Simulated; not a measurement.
# The cost of calculations on C2HLiS

C2HLiS (SMILES [Li-]1[C]2=C[S+]12) has 5 atoms, and is taken here as neutral and with spin multiplicity 1. A run at the r²SCAN-D4/def2-SVP level (60 basis functions) took 0.94 s, on 2 threads of an Arm Neoverse V2. Every run below took under ten seconds.

Neighbour distances include: C–S 1.81 to 2.11 Å, Li–S 2.36 Å, C–C 1.28 Å, Li–C 1.91 Å. Single points, run with an electronic-structure code. Hardware for each run: 2 threads of an Arm Neoverse V2.

| Method | Basis | Energy (hartree) | Wall time | Notes |
| --- | --- | --- | --- | --- |
| r²SCAN-D4 | def2-SVP (60 functions) | −482.17958 | 0.94 s | no search from other starts |
| HF | STO-3G (25 functions) | −475.80338 | 0.06 s |  |

No ratio is drawn from the two times, since the runs differ in settings.

The r²SCAN-D4/def2-SVP run was launched with `dft run input.yaml --threads 2 --pin off --max-ram 4350MiB --events-out events.jsonl --progress --plain --runs-dir runs`.

Times are wall-clock times, each measured once on a host shared with other jobs, which makes it rough. The program was a development build of December 2026, and later builds may differ in speed. Unless noted, its times include a search for a lower state from other starts. The results hold for the settings shown, and need not be converged.
